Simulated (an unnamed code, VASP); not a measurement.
# What r²SCAN cost for HfC

The system is a periodic cell of composition HfC. A relaxation of the atoms and part of the cell at the r²SCAN level (2 atoms, 11×11×14 k mesh) took 21 s in the unnamed code, on 2 threads of an AMD EPYC 9R45 (Zen 5).

Cell: 2 atoms, edges of 3.230, 3.230 and 3.271 Å, angles of 60.4°, 119.6° and 120°, 12.14 Å³ per atom. Single point with forces and stress, run with VASP 6.6.1. Settings: plane waves to 600 eV with PAW (C, Hf_pv); a 12×12×13 k mesh; no spin polarisation; symmetry off; PBEsol. Result: no gap, pressure 1.3 GPa.

Starting cell: 2 atoms, space group I4/mmm, edges of 3.200, 3.200 and 3.292 Å, angles of 60.9°, 60.9° and 90°, 12.24 Å³ per atom. Relaxation of the atoms and part of the cell, computed with the unnamed code. Further output: fields on a grid. Settings: plane waves to 500 eV with PAW; an 11×11×14 k mesh; no spin polarisation. r²SCAN took 21 s on 2 threads of an AMD EPYC 9R45 (Zen 5). Result: relaxed volume 12.00 Å³/atom, no gap.

The r²SCAN run was launched with `dft run input.yaml --threads 2 --pin off --max-ram 5120MiB --backend cpu --events-out ev --progress --plain --runs-dir out`.

Each time is the wall time of a single run on a shared host, where other jobs can slow it. The times of the unnamed code are those of a development build of December 2026. Results belong to these settings; their convergence is not shown here.
